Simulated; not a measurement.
# Timings for Zn7H20Se7: PBE, B2GP-PLYP and more

Zn7H20Se7 has 34 atoms, and is taken here with a charge of −1 and with spin multiplicity 2. A run at the B2GP-PLYP/def2-mTZVPP level (583 basis functions) needed 94 s, on one NVIDIA H100 GPU and 4 threads of an AMD EPYC 7R13 (Zen 3).

Neighbour distances: Zn–Se 2.47 to 2.70 Å, Zn–Zn 2.63 to 2.98 Å, Se–H 1.47 to 1.49 Å, Zn–H 1.55 to 1.81 Å. No bond of normal length joins Zn6H13Se4 and ZnH7Se3, which come within 3.15 Å. Single points, run with an electronic-structure code. Settings: unrestricted; no search from other starts; density fitting. Each run used one NVIDIA H100 GPU and 4 threads of an AMD EPYC 7R13 (Zen 3).
- PBE-D4 (def2-TZVP, 792 functions; started from an earlier run): 31 s; energy −29274.45300 hartree
- PBE0-D4 (def2-TZVP, 792 functions): 43 s; energy −29275.12950 hartree
- B2GP-PLYP (def2-mTZVPP, 583 functions; 98 frozen orbitals; also forces): 94 s; energy −29272.13402 hartree

No ratio to PBE-D4/def2-TZVP is drawn for PBE0-D4/def2-TZVP or B2GP-PLYP/def2-mTZVPP, since the runs differ in settings. The highest filled level lies above zero in at least one run, where the extra charge is then held only by the finite basis.

The B2GP-PLYP/def2-mTZVPP run was launched with `dft run in.yaml --threads 4 --pin off --events-out ev --progress --plain --max-ram 66560MiB --backend cuda --devices 0, --max-vram 37GiB`.

Each time is the wall time of a single run on a host shared with other jobs, which makes it rough. Other jobs may have used the GPU too. The times of the program are those of a development build of December 2026. Results belong to these settings; their convergence is not shown here.
